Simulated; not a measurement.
# The cost of calculations on CH4OSi

CH4OSi has 7 atoms, and is taken here as neutral and with spin multiplicity 1. A run at the CCSD(T)/def2-TZVPP level (160 basis functions) finished in 17 s, on 2 threads of an Arm Neoverse V2. Every run below took under a minute.

Neighbour distances include: Si–O 2.02 Å, Si–C 1.90 Å, C–O 1.48 Å, Si–H 1.53 Å. Single points, computed with an electronic-structure code. Settings: def2-TZVPP (160 functions). Each run used 2 threads of an Arm Neoverse V2.
- PBE-D4: 1.4 s; energy −404.93023 hartree
- r²SCAN-D4: 2.7 s; energy −405.11676 hartree
- B3LYP-D4: 1.7 s; energy −405.24029 hartree
- PBE0-D4: 1.7 s; energy −404.95912 hartree, HOMO–LUMO gap 5.05 eV
- ωB97M-V: 5.5 s; energy −405.14464 hartree
- CCSD(T) (7 frozen orbitals): 17 s; energy −404.54580 hartree, correlation energy −0.57909 hartree

With matching settings and hardware, r²SCAN-D4 took about 2.0 times as long as PBE-D4, ωB97M-V about 4.1 times and CCSD(T) about 13 times.

The CCSD(T) run was launched with `dft run in.yaml --threads 2 --pin off --events-out ev --progress --plain --max-ram 4352MiB`.

Times are wall-clock times, each measured once on a host shared with other jobs, which makes it rough. The program was a development build of December 2026, and later builds may differ in speed. Unless noted, its times include a search for a lower state from other starts. Results belong to these settings; their convergence is not shown here.
